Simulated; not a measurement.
# What MP2 and CCSD(T) cost for LiGeN3H

LiGeN3H has 6 atoms, and is taken here with a charge of −1 and with spin multiplicity 1. A run at the CCSD(T)/def2-SVPD level (118 basis functions) finished in 31 s, on 2 threads of an Arm Neoverse V1. Every run below took under a minute.

Neighbour distances include: Ge–N 1.80 Å, Li–Ge 2.53 Å, N–N 1.13 Å, Li–N 1.82 to 2.20 Å. Single points, run with an electronic-structure code. Each run used 2 threads of an Arm Neoverse V1.

| Method | Basis | Energy (hartree) | Correlation energy (hartree) | Wall time | Notes |
| --- | --- | --- | --- | --- | --- |
| MP2 | def2-TZVPPD (204 functions) | −2247.71557 | −0.90370 | 7.8 s | 12 frozen orbitals |
| CCSD(T) | def2-SVPD (118 functions) | −2247.15973 | −0.81163 | 31 s | 12 frozen orbitals |

No ratio is drawn from the two times, since the runs differ in settings.

The CCSD(T)/def2-SVPD run was launched with `dft run input.yaml --threads 2 --pin off --max-ram 4350MiB --events-out events.jsonl --progress --plain --runs-dir runs`.

Each time is the wall time of a single run on a host shared with other jobs, which makes it rough. The program was a development build of December 2026, and later builds may differ in speed. Unless noted, its times include a search for a lower state from other starts. Results belong to these settings; their convergence is not shown here.
